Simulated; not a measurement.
How long does PBE0 take for TaNH3ClF4?

TaNH3ClF4 has 10 atoms, and is taken here as neutral and with spin multiplicity 1. A geometry optimisation at the PBE0-D4/def2-SVP level (135 basis functions) finished in 56 s, on 4 threads of an Arm Neoverse V1.

Neighbour distances at the start include: Ta–Cl 2.44 Å, Ta–F 1.86 to 1.88 Å, Ta–N 1.95 Å, F–H 0.92 Å. No bond of normal length joins TaNH2ClF3 and HF, which come within 2.57 Å. Geometry optimisation, run with an electronic-structure code. Settings: def2-SVP (135 functions); core potential. PBE0-D4 took 56 s on 4 threads of an Arm Neoverse V1. Result: energy −972.36195 hartree, dipole 3.70 D.

Neighbour distances at the start include: Ta–Cl 2.44 Å, Ta–F 1.88 to 1.90 Å, Ta–N 1.95 Å, F–H 0.93 Å. No bond of normal length joins TaNH2ClF3 and HF, which come within 2.57 Å. Geometry optimisation, run with an electronic-structure code. Settings: def2-SVP (135 functions); core potential. PBE-D4 took 20 s on 4 threads of an Arm Neoverse V2. Result: energy −972.39549 hartree, dipole 2.28 D.

The PBE0-D4 run was launched with:
    dft run input.yaml --threads 4 --pin off --max-ram 5120MiB --backend cpu --events-out ev --progress --plain --runs-dir out

Each time is the wall time of a single run on a host shared with other jobs, which makes it rough. The times of the program are those of a development build of December 2026. Unless noted, its times include a search for a lower state from other starts. Results belong to these settings; their convergence is not shown here.
